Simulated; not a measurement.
# How long does CCSD(T) take for CH5AlO?

CH5AlO has 8 atoms, and is taken here as neutral and with spin multiplicity 1. A run at the CCSD(T)/def2-TZVPP level (174 basis functions) needed 24 s, on 2 threads of an Arm Neoverse V1. Every run below took under a minute.

Neighbour distances: Al–O 2.01 Å, C–O 1.21 Å, Al–H 1.59 to 1.61 Å, C–H 1.10 Å. Single points, computed with an electronic-structure code. Each run used 2 threads of an Arm Neoverse V1.

| Method | Basis | Energy (hartree) | Correlation energy (hartree) | HOMO–LUMO gap (eV) | Wall time | Notes |
| --- | --- | --- | --- | --- | --- | --- |
| BLYP-D4 | def2-TZVPP (174 functions) | −358.76268 | – | – | 1.5 s |  |
| PBE-D4 | def2-TZVPP (174 functions) | −358.50519 | – | – | 1.4 s |  |
| B97M-V | def2-TZVPP (174 functions) | −358.71178 | – | – | 7.5 s |  |
| r²SCAN-D4 | def2-TZVPP (174 functions) | −358.68984 | – | – | 3.5 s |  |
| HF | STO-3G (24 functions) | −353.10561 | – | – | 0.10 s |  |
| B3LYP-D4 | def2-TZVPP (174 functions) | −358.82282 | – | – | 2.0 s |  |
| PBE0-D4 | def2-TZVPP (174 functions) | −358.53360 | – | 4.53 | 2.2 s |  |
| ωB97M-V | def2-TZVPP (174 functions) | −358.71234 | – | – | 7.0 s |  |
| PBE-QIDH | def2-TZVPP (174 functions) | −358.42684 | – | – | 3.4 s | 7 frozen orbitals |
| MP2 | def2-QZVPP (334 functions) | −358.12727 | −0.52628 | – | 12 s | 7 frozen orbitals |
| RPA@PBE | def2-TZVPP (174 functions) | −358.39497 | −0.85116 | – | 3.5 s | 7 frozen orbitals |
| CCSD(T) | def2-TZVPP (174 functions) | −358.13066 | −0.54275 | – | 24 s | 7 frozen orbitals |

On like hardware and at like settings, PBE-QIDH/def2-TZVPP took about 2.3 times as long as PBE-D4/def2-TZVPP, RPA@PBE/def2-TZVPP about 2.4 times and CCSD(T)/def2-TZVPP about 16 times. No ratio to PBE-D4/def2-TZVPP is drawn for MP2/def2-QZVPP, since the runs differ in settings.

The CCSD(T)/def2-TZVPP run was launched with `dft run in.yaml --threads 2 --pin off --events-out ev --progress --plain --max-ram 4352MiB`.

Times are wall-clock times, each measured once on a host shared with other jobs, which makes it rough. The program was a development build of December 2026, and later builds may differ in speed. Unless noted, its times include a search for a lower state from other starts. The results hold for the settings shown, and need not be converged.
